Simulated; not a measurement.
Lu2Au2In: results and run times by method

The system is a crystal of composition Lu2Au2In. A run at the r²SCAN level (20 atoms, 4×4×6 k mesh) needed 4.6 min, on 4 threads of an Arm Neoverse N1.

Cell: 20 atoms, space group P4_2/mnm, edges of 7.924, 7.924 and 7.192 Å, angles of 90°, 22.58 Å³ per atom. Single points with forces, stress, Bader charges and fields on a grid, computed with an electronic-structure code. Settings: plane waves to 500 eV with PAW; a 4×4×6 k mesh; no spin polarisation. Each run used 4 threads of an Arm Neoverse N1.

Method  Gap (eV)  Pressure (GPa)  Largest force (eV/Å)  Wall time
PBE     none      0.1             0.189                 3.7 min
r²SCAN  none      −2.4            0.255                 4.6 min

No ratio is drawn from the two times, since the runs differ in settings.

The r²SCAN run was launched with:
    dft run input.yaml --threads 4 --pin off --max-ram 8192MiB --backend cpu --events-out ev --progress --plain --runs-dir out

Times are wall-clock times, each measured once on a shared host, where other jobs can slow it. The times of the program are those of a development build of December 2026. Results belong to these settings; their convergence is not shown here.
